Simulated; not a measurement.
# WNH8 at 2 levels of theory: results, times and hardware

WNH8 has 10 atoms, and is taken here as neutral and with spin multiplicity 2. A geometry optimisation at the BHLYP-D4/def2-SVP level (86 basis functions) needed 84 s, on 2 threads of an Arm Neoverse V1.

Neighbour distances at the start: W–H 1.68 to 1.73 Å, N–H 1.00 to 1.02 Å. No bond of normal length joins WH5 and NH3, which come within 2.57 Å. Geometry optimisation, computed with an electronic-structure code. Settings: def2-SVP (86 functions); unrestricted; core potential. BHLYP-D4 took 84 s on 2 threads of an Arm Neoverse V1. Result: energy −126.31504 hartree, dipole 4.39 D.

Neighbour distances at the start: W–H 1.69 to 1.73 Å, N–H 1.01 to 1.03 Å. No bond of normal length joins WH5 and NH3, which come within 2.54 Å. Geometry optimisation, computed with an electronic-structure code. Settings: def2-SVP (86 functions); unrestricted; core potential. LDA took 12 s on 2 threads of an Intel Xeon Platinum 8488C (Sapphire Rapids). Result: energy −125.78426 hartree, dipole 0.74 D.

The BHLYP-D4 run was launched with `dft run input.yaml --threads 2 --pin off --max-ram 3072MiB --backend cpu --events-out ev --progress --plain --runs-dir out`.

Each time is the wall time of a single run on a host shared with other jobs, which makes it rough. The program was a development build of December 2026, and later builds may differ in speed. Unless noted, its times include a search for a lower state from other starts. Results belong to these settings; their convergence is not shown here.
